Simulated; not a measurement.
# MgCdTe2: results and run times by method

The system is a periodic cell of composition MgCdTe2. A run at the r²SCAN level (64 atoms, 1×1×1 shifted k mesh) needed 13 s, on one NVIDIA H100 GPU and 4 threads of an AMD EPYC 7R13 (Zen 3). Every run below took under a minute.

Cell: 64 atoms, edges of 12.925 Å, angles of 90°, 33.74 Å³ per atom. Single point with forces, populations, fields on a grid and analysis of states, run with an electronic-structure code. Settings: plane waves to 500 eV with PAW; a 1×1×1 shifted k mesh; no spin polarisation; symmetry off. r²SCAN took 13 s on one NVIDIA H100 GPU and 4 threads of an AMD EPYC 7R13 (Zen 3). Result: gap 2.78 eV, largest force 0.134 eV/Å.

Starting cell: 64 atoms, space group P1, edges of 12.928 Å, angles of 90°, 33.76 Å³ per atom. Relaxation of the atoms and part of the cell, run with an electronic-structure code. Further output: populations. Settings: plane waves to 420 eV with PAW; a 1×1×1 shifted k mesh; no spin polarisation; symmetry off. PBEsol took 9.4 s on one NVIDIA H100 GPU and 4 threads of an AMD EPYC 7R13 (Zen 3). Result: relaxed volume 33.74 Å³/atom, gap 2.21 eV.

The r²SCAN run was launched with `dft run in.yaml --threads 4 --pin off --max-ram 42750MiB --runs-dir r --events-out ev --progress --plain --backend cuda --devices 0, --max-vram 37GiB`.

Each time is the wall time of a single run on a host shared with other jobs, which makes it rough. Other jobs may have used the GPU too. The program was a development build of December 2026, and later builds may differ in speed. Gaps are read on the k mesh, which can miss the band edges. The results hold for the settings shown, and need not be converged.
